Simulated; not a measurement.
The cost of calculations on C2H7AlSSi

C2H7AlSSi (SMILES C[SiH]1[CH2][Al]1[SH]) has 12 atoms, and is taken here as neutral and with spin multiplicity 1. A run at the CCSD(T)/def2-TZVPP level (286 basis functions) took 3.1 min, on 4 threads of an Arm Neoverse V1. Every run below took under five minutes.

Neighbour distances include: Al–S 2.18 Å, Al–Si 2.32 Å, Si–C 1.87 to 1.92 Å, Al–C 1.95 Å. Single points, run with an electronic-structure code. Hardware for each run: 4 threads of an Arm Neoverse V1.

Method     Basis                       Energy (hartree)  Correlation energy (hartree)  HOMO–LUMO gap (eV)  Dipole (D)  Wall time  Notes
PBE-D4     def2-TZVPP (286 functions)  −1010.05097       –                             2.83                1.11        3.7 s      also forces
r²SCAN-D4  def2-TZVPP (286 functions)  −1010.48590       –                             3.21                1.13        7.0 s      also forces
PBE0-D4    def2-TZVPP (286 functions)  −1010.14776       –                             4.55                –           4.7 s
ωB97M-V    def2-TZVPP (286 functions)  −1010.50071       –                             8.19                1.12        17 s       also forces
ωB97X-V    def2-TZVPP (286 functions)  −1010.44029       –                             8.62                –           11 s
B2PLYP     def2-TZVPP (286 functions)  −1010.16587       –                             –                   –           8.0 s      17 frozen orbitals
MP2        def2-QZVPP (534 functions)  −1009.06018       −0.77176                      –                   –           30 s       17 frozen orbitals
CCSD(T)    def2-TZVPP (286 functions)  −1009.07460       −0.81630                      –                   –           3.1 min    17 frozen orbitals

On like hardware and at like settings, r²SCAN-D4/def2-TZVPP took about 1.9 times as long as PBE-D4/def2-TZVPP, and ωB97M-V/def2-TZVPP about 4.5 times. No ratio to PBE-D4/def2-TZVPP is drawn for the other higher levels, since the runs differ in settings.

The CCSD(T)/def2-TZVPP run was launched with:
    dft run in.yaml --threads 4 --pin off --events-out ev --progress --plain --max-ram 10444MiB

Times are wall-clock times, each measured once on a host shared with other jobs, which makes it rough. The program was a development build of December 2026, and later builds may differ in speed. Unless noted, its times include a search for a lower state from other starts. The results hold for the settings shown, and need not be converged.
